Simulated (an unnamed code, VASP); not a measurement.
# PtAl2 at 7 levels of theory: results, times and hardware

The system is a crystal of composition PtAl2. A run at the B3LYP level (3 atoms, 4×4×4 k mesh) needed 11 s in the unnamed code, on one NVIDIA H100 GPU and 2 threads of an AMD EPYC 7R13 (Zen 3).

Cell: 3 atoms, space group Fm-3m, edges of 4.179 Å, angles of 60°, 17.20 Å³ per atom. Single points with forces and stress, computed with the unnamed code. Settings: no spin polarisation.

| Method | Basis | k mesh | Gap (eV) | Pressure (GPa) | Wall time | Hardware | Notes |
| --- | --- | --- | --- | --- | --- | --- | --- |
| PBE | PAW, 420 eV | 6×6×6 | none | 2.4 | 1.2 s | 1 thread, Intel Xeon at 2.7 GHz |  |
| r²SCAN | PAW, 500 eV | 6×6×6 | none | −0.5 | 0.63 s | 4 threads, Intel Xeon 6975P-C (Granite Rapids) |  |
| HF | PAW, 420 eV | 4×4×4 | none | 5.1 | 21 s | 1 × NVIDIA H100 + 2 threads, AMD EPYC 7R13 (Zen 3) | also fields on a grid |
| B3LYP | PAW, 420 eV | 4×4×4 | none | 3.8 | 11 s | 1 × NVIDIA H100 + 2 threads, AMD EPYC 7R13 (Zen 3) |  |
| HSE06 | PAW, 420 eV | 4×4×4 | none | 0.1 | 28 s | 1 × NVIDIA H100 + 2 threads, AMD EPYC 7R13 (Zen 3) | also bands on a path |
| PBEsol0 | PAW, 420 eV | 4×4×4 | none | −2.2 | 11 s | 1 × NVIDIA H100 + 2 threads, AMD EPYC 7R13 (Zen 3) | also fields on a grid |

No ratio to PBE is drawn for the higher levels, since the runs differ in hardware and settings.

The starting cell is the same as above. Relaxations of cell and atoms, computed with VASP 6.6.1. Settings: plane waves to 600 eV with PAW (Al, Pt); a 12×12×12 k mesh; no spin polarisation. Each one ran with 1 MPI rank on an Intel Xeon 6975P-C (Granite Rapids).

| Method | Relaxed volume (Å³/atom) | Gap (eV) |
| --- | --- | --- |
| PBE-D3(BJ) | 16.97 | none |
| r²SCAN | 17.12 | none |

The cell relaxes to 17.12 Å³ per atom with r²SCAN, against 16.97 with PBE-D3(BJ).

The r²SCAN (VASP) run was launched with `mpirun -np 1 vasp_std > vasp.out`.

Each time is the wall time of a single run on a shared host, where other jobs can slow it. Other jobs may have used the GPU too. The unnamed code was a development build of December 2026, and later builds may differ in speed. The 4×4×4 mesh is coarse, and a denser one would cost more. Results belong to these settings; their convergence is not shown here.
